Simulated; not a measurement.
# How long does CCSD(T) take for C2H4SSi?

C2H4SSi has 8 atoms, and is taken here as neutral and with spin multiplicity 1. A run at the CCSD(T)/def2-TZVPP level (202 basis functions) needed 45 s, on 2 threads of an Arm Neoverse V2.

Neighbour distances include: C–S 1.73 to 1.81 Å, Si–C 1.70 Å, C–C 1.46 Å, Si–H 1.47 Å. Single points, computed with an electronic-structure code. Settings: def2-TZVPP (202 functions). Hardware for each run: 2 threads of an Arm Neoverse V2.

| Method | Energy (hartree) | Correlation energy (hartree) | HOMO–LUMO gap (eV) | Wall time | Notes |
| --- | --- | --- | --- | --- | --- |
| PBE-D4 | −765.85117 | – | – | 1.9 s |  |
| r²SCAN-D4 | −766.16555 | – | – | 4.1 s |  |
| B3LYP-D4 | −766.31499 | – | – | 2.5 s |  |
| PBE0-D4 | −765.91276 | – | 4.41 | 2.7 s |  |
| ωB97M-V | −766.17991 | – | – | 8.0 s |  |
| CCSD(T) | −765.16637 | −0.69326 | – | 45 s | 12 frozen orbitals |

With matching settings and hardware, r²SCAN-D4 took about 2.2 times as long as PBE-D4, ωB97M-V about 4.3 times and CCSD(T) about 24 times.

The CCSD(T) run was launched with `dft run in.yaml --threads 2 --pin off --events-out ev --progress --plain --max-ram 4352MiB`.

Times are wall-clock times, each measured once on a shared host, where other jobs can slow it. The program was a development build of December 2026, and later builds may differ in speed. Unless noted, its times include a search for a lower state from other starts. Results belong to these settings; their convergence is not shown here.
